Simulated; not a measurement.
What r²SCAN and BHLYP cost for C2H11NSSi2

C2H11NSSi2 (SMILES CC(N)(S)[SiH2][SiH3]) has 17 atoms, and is taken here as neutral and with spin multiplicity 1. A geometry optimisation at the BHLYP-D4/6-31G* level (124 basis functions) needed 38 s, on 2 threads of an AMD EPYC 7B13 (Zen 3).

Neighbour distances at the start include: Si–Si 2.31 Å, C–S 1.79 Å, Si–C 1.88 Å, C–N 1.45 Å. Geometry optimisations, run with an electronic-structure code.

Method    Basis                   Energy (hartree)  Dipole (D)  Wall time  Hardware
r²SCAN    STO-3G (53 functions)   −1101.84006       1.37        26 s       1 thread, AMD EPYC 9R45 (Zen 5)
BHLYP-D4  6-31G* (124 functions)  −1114.61274       1.88        38 s       2 threads, AMD EPYC 7B13 (Zen 3)

No cost ratio is given, since the runs differ in hardware and settings.

The BHLYP-D4/6-31G* run was launched with:
    dft run input.yaml --threads 2 --pin off --max-ram 3072MiB --backend cpu --events-out ev --progress --plain --runs-dir out

Times are wall-clock times, each measured once on a shared host, where other jobs can slow it. The program was a development build of December 2026, and later builds may differ in speed. Unless noted, its times include a search for a lower state from other starts. Results belong to these settings; their convergence is not shown here.
